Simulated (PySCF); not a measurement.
C4H4BFSe: results and run times by method

C4H4BFSe (SMILES FBc1cc[se]c1) has 11 atoms, and is taken here as neutral and with spin multiplicity 1. An NMR calculation at the B3LYP/pcSseg-1 level (163 basis functions) needed 18 s in PySCF, on 1 thread of an Arm Neoverse V1. Every run below took under a minute.

Neighbour distances include: C–Se 1.84 to 1.86 Å, B–F 1.33 Å, C–C 1.36 to 1.44 Å, B–C 1.54 Å. NMR calculations, computed with PySCF 2.14.0 (with in-house routines). Settings: pcSseg-1 (163 functions); density fitting. Each run used 1 thread of an Arm Neoverse V1.

Method     Mean C shielding (ppm)  Mean H shielding (ppm)  HOMO–LUMO gap (eV)  Wall time
LDA        29.8                    23.40                   3.72                24 s
B97-D      38.7                    24.19                   3.78                29 s
B3LYP      30.8                    24.09                   5.20                18 s
CAM-B3LYP  30.9                    23.97                   7.91                28 s
ωB97X-D    36.1                    24.00                   9.14                27 s

At the same numerical settings on the same kind of machine, B3LYP took about 0.77 times as long as LDA. A ratio under one can come from fewer iterations or a quieter host.

Times are wall-clock times, each measured once on a host shared with other jobs, which makes it rough. The results hold for the settings shown, and need not be converged.
